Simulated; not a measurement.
# What r²SCAN and CCSD(T) cost for C4H9BO

C4H9BO (SMILES BC(C)CC=O) has 15 atoms, and is taken here as neutral and with spin multiplicity 1. A run at the CCSD(T)/def2-SVP level (129 basis functions) took 51 s, on 2 threads of an Intel Xeon at 2.5 GHz (Skylake/Cascade Lake). Every run below took under a minute.

Neighbour distances include: C–O 1.21 Å, C–C 1.51 to 1.54 Å, B–C 1.56 Å, C–H 1.11 to 1.14 Å. Single points, computed with an electronic-structure code. Each one ran with 2 threads of an Intel Xeon at 2.5 GHz (Skylake/Cascade Lake).
- MP2 (def2-TZVPP, 312 functions; 6 frozen orbitals): 34 s; energy −257.33069 hartree, correlation energy −1.01009 hartree
- CCSD(T) (def2-SVP, 129 functions; 6 frozen orbitals): 51 s; energy −256.94859 hartree, correlation energy −0.91622 hartree

No ratio is drawn from the two times, since the runs differ in settings.

Another geometry was used too. Neighbour distances include: C–O 1.20 Å, C–C 1.50 to 1.54 Å, B–C 1.58 Å, C–H 1.09 to 1.11 Å. Single point, computed with an electronic-structure code. Settings: def2-SVP (129 functions); no search from other starts. r²SCAN-D4 took 6.6 s on 2 threads of an Intel Xeon at 2.5 GHz (Skylake/Cascade Lake). Result: energy −257.52295 hartree, HOMO–LUMO gap 3.85 eV.

The CCSD(T)/def2-SVP run was launched with `dft run input.yaml --threads 2 --pin off --max-ram 5220MiB --events-out events.jsonl --progress --plain --runs-dir runs`.

Times are wall-clock times, each measured once on a shared host, where other jobs can slow it. The times of the program are those of a development build of December 2026. Unless noted, its times include a search for a lower state from other starts. Results belong to these settings; their convergence is not shown here.
